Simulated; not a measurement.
What r²SCAN and CCSD(T) cost for C4H10Si3

C4H10Si3 (SMILES C#C[Si]([SiH3])([SiH3])C=C) has 17 atoms, and is taken here as neutral and with spin multiplicity 1. A run at the CCSD(T)/def2-SVP level (160 basis functions) took 98 s, on 2 threads of an Intel Xeon at 2.5 GHz (Skylake/Cascade Lake). Every run below took under five minutes.

Neighbour distances include: Si–Si 2.37 Å, Si–C 1.84 to 1.88 Å, C–C 1.22 to 1.34 Å, Si–H 1.49 Å. Single points, computed with an electronic-structure code. Hardware for each run: 2 threads of an Intel Xeon at 2.5 GHz (Skylake/Cascade Lake).

Method   Basis                       Energy (hartree)  Correlation energy (hartree)  Wall time  Notes
MP2      def2-TZVPP (390 functions)  −1025.10042       −0.99562                      80 s       19 frozen orbitals
CCSD(T)  def2-SVP (160 functions)    −1024.55975       −0.93612                      98 s       19 frozen orbitals

No ratio is drawn from the two times, since the runs differ in settings.

Another geometry was used too. Neighbour distances include: Si–Si 2.33 Å, Si–C 1.86 to 1.90 Å, C–C 1.20 to 1.32 Å, Si–H 1.46 to 1.47 Å. Single point, run with an electronic-structure code. Settings: def2-SVP (160 functions); no search from other starts. r²SCAN-D4 took 6.6 s on 2 threads of an Intel Xeon at 2.5 GHz (Skylake/Cascade Lake). Result: energy −1026.25539 hartree, HOMO–LUMO gap 5.14 eV.

The CCSD(T)/def2-SVP run was launched with:
    dft run input.yaml --threads 2 --pin off --max-ram 5220MiB --events-out events.jsonl --progress --plain --runs-dir runs

Each time is the wall time of a single run on a host shared with other jobs, which makes it rough. The times of the program are those of a development build of December 2026. Unless noted, its times include a search for a lower state from other starts. Results belong to these settings; their convergence is not shown here.
